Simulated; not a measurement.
# C6H8F at 3 levels of theory: results, times and hardware

C6H8F (SMILES CC1=C[CH+]CC1F) has 15 atoms, and is taken here with a charge of +1 and with spin multiplicity 1. A run at the CCSD(T)/def2-SVP level (138 basis functions) took 26 s, on 4 threads of an Arm Neoverse V1.

Neighbour distances: C–F 1.36 Å, C–C 1.39 to 1.54 Å, C–H 1.09 to 1.11 Å. Single points, computed with an electronic-structure code. Each run used 4 threads of an Arm Neoverse V1.

| Method | Basis | Energy (hartree) | Correlation energy (hartree) | Wall time | Notes |
| --- | --- | --- | --- | --- | --- |
| MP2 | def2-TZVPP (329 functions) | −332.34454 | −1.18817 | 7.8 s | 7 frozen orbitals |
| CCSD(T) | def2-SVP (138 functions) | −331.83074 | −1.05554 | 26 s | 7 frozen orbitals |

No cost ratio is given, since the runs differ in settings.

Another geometry was used too. Neighbour distances: C–F 1.36 Å, C–C 1.37 to 1.54 Å, C–H 1.08 to 1.11 Å. Single point, run with an electronic-structure code. Settings: def2-SVP (138 functions); no search from other starts. r²SCAN-D4 took 1.8 s on 4 threads of an Arm Neoverse V1. Result: energy −332.55623 hartree.

The CCSD(T)/def2-SVP run was launched with `dft run input.yaml --threads 4 --pin off --max-ram 7830MiB --events-out events.jsonl --progress --plain --runs-dir runs`.

Each time is the wall time of a single run on a shared host, where other jobs can slow it. The times of the program are those of a development build of December 2026. Unless noted, its times include a search for a lower state from other starts. The results hold for the settings shown, and need not be converged.
